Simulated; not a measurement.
# How long does CCSD(T) take for C4H3BrO?

C4H3BrO (SMILES Brc1ccco1) has 9 atoms, and is taken here as neutral and with spin multiplicity 1. A run at the CCSD(T)/def2-TZVPP level (245 basis functions) needed 4.7 min, on 4 threads of an Arm Neoverse V2. Every run below took under five minutes.

Neighbour distances: C–Br 1.85 Å, C–O 1.34 to 1.36 Å, C–C 1.35 to 1.43 Å, C–H 1.08 Å. Single points, run with an electronic-structure code. Each run used 4 threads of an Arm Neoverse V2.

| Method | Basis | Energy (hartree) | Correlation energy (hartree) | HOMO–LUMO gap (eV) | Dipole (D) | Wall time | Notes |
| --- | --- | --- | --- | --- | --- | --- | --- |
| LDA | def2-TZVPP (245 functions) | −2798.17283 | – | 4.56 | – | 1.4 s |  |
| BLYP-D4 | def2-TZVPP (245 functions) | −2803.63806 | – | 4.55 | – | 2.3 s |  |
| B97M-V | def2-TZVPP (245 functions) | −2803.18698 | – | 4.98 | – | 11 s |  |
| r²SCAN-D4 | def2-TZVPP (245 functions) | −2803.52658 | – | 4.92 | 1.54 | 6.0 s | also forces |
| HSE06-D4 | def2-TZVPP (245 functions) | −2803.10406 | – | 5.78 | – | 3.9 s |  |
| PBE0-D4 | def2-TZVPP (245 functions) | −2803.11174 | – | 6.56 | – | 3.6 s |  |
| r²SCANh-D4 | def2-TZVPP (245 functions) | −2803.51277 | – | 5.66 | – | 6.5 s |  |
| PBE-QIDH | def2-TZVPP (245 functions) | −2802.75589 | – | – | – | 7.0 s | 14 frozen orbitals |
| MP2 | def2-QZVPP (464 functions) | −2802.11346 | −1.51210 | – | – | 31 s | 14 frozen orbitals |
| RPA@PBE | def2-TZVPP (245 functions) | −2802.20926 | −1.73019 | – | – | 6.5 s | 14 frozen orbitals |
| CCSD(T) | def2-TZVPP (245 functions) | −2801.74448 | −1.20226 | – | – | 4.7 min | 14 frozen orbitals |

On like hardware and at like settings, PBE-QIDH/def2-TZVPP took about 5.0 times as long as LDA/def2-TZVPP, RPA@PBE/def2-TZVPP about 4.7 times and CCSD(T)/def2-TZVPP about 200 times. No ratio to LDA/def2-TZVPP is drawn for r²SCAN-D4/def2-TZVPP or MP2/def2-QZVPP, since the runs differ in settings.

The CCSD(T)/def2-TZVPP run was launched with `dft run in.yaml --threads 4 --pin off --events-out ev --progress --plain --max-ram 10444MiB`.

Times are wall-clock times, each measured once on a host shared with other jobs, which makes it rough. The times of the program are those of a development build of December 2026. Unless noted, its times include a search for a lower state from other starts. Results belong to these settings; their convergence is not shown here.
